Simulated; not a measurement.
# What r²SCAN and MP2 cost for CH8ClPSi2

CH8ClPSi2 (SMILES C[SiH](Cl)[SiH2]P) has 13 atoms, and is taken here as neutral and with spin multiplicity 1. A run at the MP2/def2-TZVPP level (311 basis functions) needed 16 s, on 2 threads of an Intel Xeon at 2.7 GHz. Every run below took under a minute.

Neighbour distances include: Si–Cl 2.10 Å, Si–P 2.28 Å, Si–Si 2.35 Å, Si–C 1.88 Å. Single points, computed with an electronic-structure code. Each run used 2 threads of an Intel Xeon at 2.7 GHz.
- MP2 (def2-TZVPP, 311 functions; 21 frozen orbitals): 16 s; energy −1421.53045 hartree, correlation energy −0.77275 hartree
- CCSD(T) (def2-SVP, 126 functions; 21 frozen orbitals): 16 s; energy −1420.92773 hartree, correlation energy −0.69783 hartree

No ratio is drawn from the two times, since the runs differ in settings.

Another geometry was used too. Neighbour distances include: Si–Cl 2.03 Å, Si–P 2.25 Å, Si–Si 2.33 Å, Si–C 1.90 Å. Single point with forces, run with an electronic-structure code. Settings: def2-QZVP (577 functions). ωB97M-V took 44 s on 4 threads of an Arm Neoverse V2. Result: energy −1423.49687 hartree, HOMO–LUMO gap 10.61 eV, dipole 1.98 D.

Another geometry was used too. Neighbour distances include: Si–Cl 2.03 Å, Si–P 2.24 Å, Si–Si 2.34 Å, Si–C 1.91 Å. Single point, run with an electronic-structure code. Settings: def2-SVP (126 functions); no search from other starts. r²SCAN-D4 took 2.8 s on 2 threads of an Intel Xeon at 2.7 GHz. Result: energy −1422.92034 hartree.

The MP2/def2-TZVPP run was launched with `dft run input.yaml --threads 2 --pin off --max-ram 4350MiB --events-out events.jsonl --progress --plain --runs-dir runs`.

Each time is the wall time of a single run on a shared host, where other jobs can slow it. The program was a development build of December 2026, and later builds may differ in speed. Unless noted, its times include a search for a lower state from other starts. The results hold for the settings shown, and need not be converged.
